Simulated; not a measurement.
Timings for CH4ClFOSi: PBE, CCSD(T) and more

CH4ClFOSi (SMILES O[SiH](Cl)CF) has 9 atoms, and is taken here as neutral and with spin multiplicity 1. A run at the CCSD(T)/def2-TZVPP level (233 basis functions) took 2.2 min, on 4 threads of an Arm Neoverse V1.

Neighbour distances include: Si–Cl 2.05 Å, Si–O 1.63 Å, Si–C 1.89 Å, C–F 1.39 Å. Single points, computed with an electronic-structure code. Each run used 4 threads of an Arm Neoverse V1.

Method     Basis                       Energy (hartree)  Correlation energy (hartree)  HOMO–LUMO gap (eV)  Dipole (D)  Wall time  Notes
PBE-D4     def2-TZVPP (233 functions)  −964.92748        –                             6.19                1.36        2.2 s      also forces
r²SCAN-D4  def2-TZVPP (233 functions)  −965.33371        –                             6.95                1.42        4.7 s      also forces
PBE0-D4    def2-TZVPP (233 functions)  −964.99799        –                             8.62                –           2.9 s
ωB97M-V    def2-TZVPP (233 functions)  −965.38138        –                             12.65               1.42        11 s       also forces
ωB97X-V    def2-TZVPP (233 functions)  −965.30573        –                             13.13               –           7.5 s
B2PLYP     def2-TZVPP (233 functions)  −965.10312        –                             –                   –           4.9 s      13 frozen orbitals
MP2        def2-QZVPP (431 functions)  −964.23517        −1.05053                      –                   –           22 s       13 frozen orbitals
CCSD(T)    def2-TZVPP (233 functions)  −964.19296        −1.04029                      –                   –           2.2 min    13 frozen orbitals

On like hardware and at like settings, r²SCAN-D4/def2-TZVPP took about 2.1 times as long as PBE-D4/def2-TZVPP, and ωB97M-V/def2-TZVPP about 5.0 times. No ratio to PBE-D4/def2-TZVPP is drawn for the other higher levels, since the runs differ in settings.

The CCSD(T)/def2-TZVPP run was launched with:
    dft run in.yaml --threads 4 --pin off --events-out ev --progress --plain --max-ram 10444MiB

Times are wall-clock times, each measured once on a shared host, where other jobs can slow it. The program was a development build of December 2026, and later builds may differ in speed. Unless noted, its times include a search for a lower state from other starts. The results hold for the settings shown, and need not be converged.
